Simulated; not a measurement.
# What LDA and CCSD(T) cost for BGeH4OF

BGeH4OF (SMILES B[O][GeH2][F]) has 8 atoms, and is taken here as neutral and with spin multiplicity 1. A run at the CCSD(T)/def2-TZVPP level (197 basis functions) finished in 2.1 min, on 2 threads of an Arm Neoverse V1. Every run below took under five minutes.

Neighbour distances include: Ge–F 1.73 Å, Ge–O 1.78 Å, B–O 1.35 Å, Ge–H 1.53 Å. Single points, computed with an electronic-structure code. Each run used 2 threads of an Arm Neoverse V1.

| Method | Basis | Energy (hartree) | Correlation energy (hartree) | HOMO–LUMO gap (eV) | Dipole (D) | Wall time | Notes |
| --- | --- | --- | --- | --- | --- | --- | --- |
| LDA | def2-TZVPP (197 functions) | −2274.84800 | – | 5.16 | – | 1.4 s |  |
| BLYP-D4 | def2-TZVPP (197 functions) | −2279.52691 | – | 5.46 | – | 2.5 s |  |
| B97M-V | def2-TZVPP (197 functions) | −2279.06272 | – | 6.10 | – | 13 s |  |
| r²SCAN-D4 | def2-TZVPP (197 functions) | −2279.39242 | – | 6.11 | 2.26 | 6.0 s | also forces |
| HSE06-D4 | def2-TZVPP (197 functions) | −2279.01178 | – | 7.08 | – | 3.7 s |  |
| LC-ωPBE | def2-TZVPP (197 functions) | −2279.10666 | – | 12.98 | – | 3.1 s |  |
| PBE0-D4 | def2-TZVPP (197 functions) | −2279.02098 | – | 7.87 | – | 3.2 s |  |
| PBE-QIDH | def2-TZVPP (197 functions) | −2278.67025 | – | – | – | 6.5 s | 12 frozen orbitals |
| MP2 | def2-QZVPP (380 functions) | −2278.07638 | −1.15467 | – | – | 23 s | 12 frozen orbitals |
| RPA@PBE | def2-TZVPP (197 functions) | −2278.12943 | −1.32913 | – | – | 6.0 s | 12 frozen orbitals |
| CCSD(T) | def2-TZVPP (197 functions) | −2277.75778 | −0.88880 | – | – | 2.1 min | 12 frozen orbitals |

At the same numerical settings on the same kind of machine, PBE-QIDH/def2-TZVPP took about 4.5 times as long as LDA/def2-TZVPP, RPA@PBE/def2-TZVPP about 4.1 times and CCSD(T)/def2-TZVPP about 87 times. No ratio to LDA/def2-TZVPP is drawn for r²SCAN-D4/def2-TZVPP or MP2/def2-QZVPP, since the runs differ in settings.

The CCSD(T)/def2-TZVPP run was launched with `dft run in.yaml --threads 2 --pin off --events-out ev --progress --plain --max-ram 4352MiB`.

Each time is the wall time of a single run on a host shared with other jobs, which makes it rough. The times of the program are those of a development build of December 2026. Unless noted, its times include a search for a lower state from other starts. The results hold for the settings shown, and need not be converged.
